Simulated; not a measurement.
C2H4BClF at 3 levels of theory: results, times and hardware

C2H4BClF (SMILES C[CH+]B(F)Cl) has 9 atoms, and is taken here with a charge of +1 and with spin multiplicity 1. A run at the CCSD(T)/def2-SVP level (94 basis functions) needed 9.6 s, on 2 threads of an Intel Xeon at 2.5 GHz (Skylake/Cascade Lake). Every run below took under ten seconds.

Neighbour distances include: B–Cl 1.75 Å, B–F 1.29 Å, C–C 1.44 Å, B–C 1.56 Å. Single points, computed with an electronic-structure code. Each run used 2 threads of an Intel Xeon at 2.5 GHz (Skylake/Cascade Lake).

Method   Basis                       Energy (hartree)  Correlation energy (hartree)  Wall time  Notes
MP2      def2-TZVPP (222 functions)  −662.39106        −0.83363                      8.7 s      9 frozen orbitals
CCSD(T)  def2-SVP (94 functions)     −661.87682        −0.71632                      9.6 s      9 frozen orbitals

No cost ratio is given, since the runs differ in settings.

Another geometry was used too. Neighbour distances include: B–Cl 1.69 Å, B–F 1.32 Å, C–C 1.41 Å, B–C 1.59 Å. Single point, run with an electronic-structure code. Settings: def2-SVP (94 functions); no search from other starts. r²SCAN-D4 took 4.2 s on 2 threads of an Intel Xeon at 2.5 GHz (Skylake/Cascade Lake). Result: energy −662.81531 hartree.

The CCSD(T)/def2-SVP run was launched with:
    dft run input.yaml --threads 2 --pin off --max-ram 4350MiB --events-out events.jsonl --progress --plain --runs-dir runs

Each time is the wall time of a single run on a shared host, where other jobs can slow it. The times of the program are those of a development build of December 2026. Unless noted, its times include a search for a lower state from other starts. Results belong to these settings; their convergence is not shown here.
